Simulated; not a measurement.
# Be6S at 2 levels of theory: results, times and hardware

The system is a crystal of composition Be6S. A run at the r²SCAN level (7 atoms, 10×10×10 k mesh) took 15 min, on 1 thread of an Intel Xeon at 2.5 GHz (Skylake/Cascade Lake).

Cell: 7 atoms, space group C222, edges of 6.573, 6.573 and 3.347 Å, angles of 90°, 90° and 150.5°, 10.17 Å³ per atom. Single points with forces, stress, bands on a path, DOS, Bader charges, populations and fields on a grid, computed with an electronic-structure code. Settings: a 10×10×10 k mesh; no spin polarisation. Each one ran with 1 thread of an Intel Xeon at 2.5 GHz (Skylake/Cascade Lake).

| Method | Basis | Gap (eV) | Pressure (GPa) | Largest force (eV/Å) | Wall time |
| --- | --- | --- | --- | --- | --- |
| PBE | PAW, 420 eV | none | 0.0 | 0.001 | 9.3 min |
| r²SCAN | PAW, 500 eV | none | 0.2 | 0.055 | 15 min |

No ratio is drawn from the two times, since the runs differ in settings.

The r²SCAN run was launched with `dft run input.yaml --threads 1 --pin off --max-ram 2560MiB --backend cpu --events-out ev --progress --plain --runs-dir out`.

Each time is the wall time of a single run on a host shared with other jobs, which makes it rough. The program was a development build of December 2026, and later builds may differ in speed. The results hold for the settings shown, and need not be converged.
